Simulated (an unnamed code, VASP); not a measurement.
# MgB15N15: results and run times by method

The system is a supercell of composition MgB15N15 with a charge of +2 per cell. A run at the HSE06 level (31 atoms, 1×1×1 shifted k mesh) finished in 7.5 s in the unnamed code, on 8 threads of an Intel Xeon Platinum 8259CL (Cascade Lake), building on an earlier run.

Cell: 31 atoms, edges of 6.277 Å, angles of 109.5°, 6.14 Å³ per atom. Single points with forces, computed with the unnamed code. Settings: a 1×1×1 shifted k mesh; no spin polarisation. Hardware for each run: 8 threads of an Intel Xeon Platinum 8259CL (Cascade Lake).

| Method | Basis | Gap (eV) | Largest force (eV/Å) | Wall time | Notes |
| --- | --- | --- | --- | --- | --- |
| LDA | PAW (an earlier set), 420 eV | 1.04 | 0.315 | 1.6 s |  |
| PBE | PAW (an earlier set), 550 eV | 1.17 | 0.006 | 1.9 s |  |
| r²SCAN | PAW (an earlier set), 500 eV | 1.59 | 0.173 | 2.1 s |  |
| HSE06 | PAW (an earlier set), 420 eV | 2.51 | 0.352 | 7.5 s | started from an earlier run; also populations and analysis of states |

No ratio to PBE is drawn for r²SCAN or HSE06, since the runs differ in settings. From LDA to HSE06 the gap goes from 1.04 to 2.51 eV.

The cell is the same as above. Single points with forces and stress, run with VASP 6.6.1. Settings: plane waves to 520 eV with PAW (B, Mg, N); a 1×1×1 shifted k mesh; no spin polarisation. Each run used 1 MPI rank on an Intel Xeon Platinum 8488C (Sapphire Rapids).

| Method | Largest force (eV/Å) | Notes |
| --- | --- | --- |
| PBE | 0.022 |  |
| r²SCAN | 0.196 |  |
| HSE06 | 0.340 | PRECFOCK = Fast |

r²SCAN and HSE06 include a first step with PBE.

The HSE06 (unnamed code) run was launched with `dft run input.yaml --threads 8 --pin off --max-ram 19783MiB --backend cpu --events-out ev --progress --plain --runs-dir out`.

Each time is the wall time of a single run on a shared host, where other jobs can slow it. The times of the unnamed code are those of a development build of December 2026. Gaps lie between the cell's highest filled and lowest empty level on the k mesh. The 1×1×1 mesh is coarse, and a denser one would cost more. The results hold for the settings shown, and need not be converged.
